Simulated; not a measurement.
# What PBE and CCSD(T) cost for CH3AlS2

CH3AlS2 has 7 atoms, and is taken here as neutral and with spin multiplicity 1. A run at the CCSD(T)/def2-TZVPP level (199 basis functions) took 15 s, on 2 threads of an AMD EPYC 9R45 (Zen 5). Every run below took under a minute.

Neighbour distances include: Al–S 2.16 to 2.52 Å, C–S 1.84 to 1.88 Å, Al–C 1.88 Å, S–H 1.35 Å. Single points, computed with an electronic-structure code. Settings: def2-TZVPP (199 functions). Each run used 2 threads of an AMD EPYC 9R45 (Zen 5).

| Method | Energy (hartree) | Correlation energy (hartree) | HOMO–LUMO gap (eV) | Wall time | Notes |
| --- | --- | --- | --- | --- | --- |
| PBE-D4 | −1078.23825 | – | – | 0.95 s |  |
| r²SCAN-D4 | −1078.65737 | – | – | 1.8 s |  |
| B3LYP-D4 | −1078.82448 | – | – | 1.2 s |  |
| PBE0-D4 | −1078.32652 | – | 5.21 | 1.4 s |  |
| ωB97M-V | −1078.68140 | – | – | 3.6 s |  |
| CCSD(T) | −1077.28623 | −0.66903 | – | 15 s | 16 frozen orbitals |

At the same numerical settings on the same kind of machine, ωB97M-V took about 2.1 times as long as r²SCAN-D4, and CCSD(T) about 8.3 times.

The CCSD(T) run was launched with `dft run in.yaml --threads 2 --pin off --events-out ev --progress --plain --max-ram 4352MiB`.

Times are wall-clock times, each measured once on a shared host, where other jobs can slow it. The program was a development build of December 2026, and later builds may differ in speed. Unless noted, its times include a search for a lower state from other starts. Results belong to these settings; their convergence is not shown here.
